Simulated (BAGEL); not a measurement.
# Timings for AlSiNH7: HF, B3LYP and more

AlSiNH7 (SMILES [AlH3-][NH][SiH3]) has 10 atoms, and is taken here with a charge of −1 and with spin multiplicity 1. A run at the B3LYP/cc-pVDZ level (85 basis functions) finished in 9.9 s in BAGEL, on 1 thread of an Arm Neoverse V2.

Neighbour distances include: Si–N 1.70 Å, Al–N 1.88 Å, Si–H 1.47 to 1.49 Å, Al–H 1.61 to 1.62 Å. Single points, run with BAGEL 1.2.2. Settings: cc-pVDZ (85 functions); density fitting with qzvpp-jkfit. Hardware for each run: 1 thread of an Arm Neoverse V2.

| Method | Energy (hartree) | HOMO–LUMO gap (eV) | Wall time |
| --- | --- | --- | --- |
| HF | −589.42118 | 12.85 | 1.4 s |
| B3LYP | −590.98812 | 6.31 | 9.9 s |
| PBE0 | −590.62693 | 6.73 | 9.0 s |

No ratio to HF is drawn for B3LYP or PBE0, because of a very short run.

The B3LYP run was launched with `BAGEL_NUM_THREADS=1 BAGEL job.json > job.out`.

Each time is the wall time of a single run on a host shared with other jobs, which makes it rough. The results hold for the settings shown, and need not be converged.
